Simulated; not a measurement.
# What PBE and CCSD(T) cost for In2Sb2

In2Sb2 has 4 atoms, and is taken here as neutral and with spin multiplicity 3, which need not be its ground state. A run at the CCSD(T)/def2-SVP level (104 basis functions) took 13 s, on 4 threads of an Intel Xeon 6975P-C (Granite Rapids), building on an earlier run. Every run below took under a minute.

Neighbour distances: Sb–Sb 3.00 Å, In–Sb 2.91 Å. Single points, run with an electronic-structure code. Settings: unrestricted; no search from other starts; core potential; started from an earlier run. Each run used 4 threads of an Intel Xeon 6975P-C (Granite Rapids).

| Method | Basis | Energy (hartree) | Correlation energy (hartree) | Wall time | Notes |
| --- | --- | --- | --- | --- | --- |
| BLYP-D4 | def2-TZVP (200 functions) | −860.73478 | – | 2.6 s |  |
| PBE-D4 | def2-TZVP (200 functions) | −860.90678 | – | 2.3 s |  |
| r²SCAN-D4 | def2-TZVP (200 functions) | −861.22069 | – | 4.6 s |  |
| LC-ωPBE | def2-TZVP (200 functions) | −860.94284 | – | 17 s |  |
| PBE0-D4 | def2-TZVP (200 functions) | −860.91061 | – | 6.0 s |  |
| MP2 | def2-TZVP (200 functions) | −858.26094 | −1.22120 | 9.0 s | 16 frozen orbitals |
| CCSD(T) | def2-SVP (104 functions) | −857.42922 | −0.41246 | 13 s | 16 frozen orbitals |

No ratio to PBE-D4/def2-TZVP is drawn for the higher levels, because of different settings or a start from an earlier run. ⟨S²⟩ of the unrestricted determinant reaches 2.20, against 2.00 for a pure spin state.

The CCSD(T)/def2-SVP run was launched with `dft run in.yaml --threads 4 --pin off --events-out ev --progress --plain --max-ram 4787MiB`.

Times are wall-clock times, each measured once on a shared host, where other jobs can slow it. The times of the program are those of a development build of December 2026. The results hold for the settings shown, and need not be converged.
